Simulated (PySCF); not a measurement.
# C4H11NOSi2: results and run times by method

C4H11NOSi2 has 19 atoms, and is taken here as neutral and with spin multiplicity 1. An NMR calculation at the PBE0/pcSseg-1 level (205 basis functions) needed 68 s in PySCF, on 1 thread of an Arm Neoverse N1. Every run below took under five minutes.

Neighbour distances include: Si–Si 2.64 Å, Si–C 1.89 to 1.93 Å, C–O 1.23 Å, C–N 1.35 to 1.43 Å. NMR calculations, computed with PySCF 2.14.0 (with in-house routines). Settings: pcSseg-1 (205 functions); density fitting. Each one ran with 1 thread of an Arm Neoverse N1.

| Method | Mean C shielding (ppm) | Mean H shielding (ppm) | HOMO–LUMO gap (eV) | Wall time | Notes |
| --- | --- | --- | --- | --- | --- |
| PBE0 | 129.7 | 28.35 | 7.54 | 68 s | also field gradients |
| ωB97X-D | 129.5 | 28.53 | 11.15 | 80 s |  |

No ratio is drawn from the two times, since the runs differ in settings.

Each time is the wall time of a single run on a shared host, where other jobs can slow it. The results hold for the settings shown, and need not be converged.
